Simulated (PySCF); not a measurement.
# C3H2F2N2OSe at 2 levels of theory: results, times and hardware

C3H2F2N2OSe (SMILES FC(F)Oc1cn[se]n1) has 11 atoms, and is taken here as neutral and with spin multiplicity 1. An NMR calculation at the PBE0/pcSseg-1 level (187 basis functions) needed 27 s in PySCF, on 1 thread of an Arm Neoverse V1. Every run below took under a minute.

Neighbour distances include: N–Se 1.76 to 1.77 Å, C–F 1.34 to 1.35 Å, C–O 1.35 to 1.36 Å, C–N 1.30 to 1.31 Å. NMR calculations, computed with PySCF 2.14.0 (with in-house routines). Settings: density fitting. Hardware for each run: 1 thread of an Arm Neoverse V1.

| Method | Basis | Mean C shielding (ppm) | Mean H shielding (ppm) | HOMO–LUMO gap (eV) | Wall time | Notes |
| --- | --- | --- | --- | --- | --- | --- |
| HSE06 | def2-SVP (154 functions) | 58.2 | 23.74 | 4.88 | 26 s | continuum solvent, benzene |
| PBE0 | pcSseg-1 (187 functions) | 42.1 | 23.28 | 5.63 | 27 s | also field gradients |

No cost ratio is given, since the runs differ in settings.

Each time is the wall time of a single run on a host shared with other jobs, which makes it rough. The results hold for the settings shown, and need not be converged.
